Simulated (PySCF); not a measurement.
# What PBE0 and B3LYP cost for C7H13N

C7H13N (SMILES CC1CC2CCC1N2) has 21 atoms, and is taken here as neutral and with spin multiplicity 1. A TDDFT calculation at the B3LYP/def2-SVPD level (264 basis functions) took 53 s in PySCF, on 1 thread of an Intel Xeon 6975P-C (Granite Rapids). Every run below took under a minute.

Neighbour distances: C–N 1.47 Å, C–C 1.52 to 1.55 Å, N–H 1.02 Å, C–H 1.10 Å. TDDFT calculation with polarisability, run with PySCF 2.14.0 (with in-house routines). Settings: def2-SVPD (264 functions); density fitting; continuum solvent, acetone. B3LYP (6 singlets) took 53 s on 1 thread of an Intel Xeon 6975P-C (Granite Rapids). Result: lowest singlet excitation 6.20 eV, HOMO–LUMO gap 7.13 eV.

The geometry is the same as above. NMR calculation, run with PySCF 2.14.0 (with in-house routines). Settings: pcSseg-1 (201 functions); density fitting; continuum solvent, methanol. PBE0 took 35 s on 1 thread of an Intel Xeon 6975P-C (Granite Rapids). Result: mean C shielding 145.1 ppm, mean H shielding 29.79 ppm, HOMO–LUMO gap 8.21 eV.

Each time is the wall time of a single run on a host shared with other jobs, which makes it rough. Results belong to these settings; their convergence is not shown here.
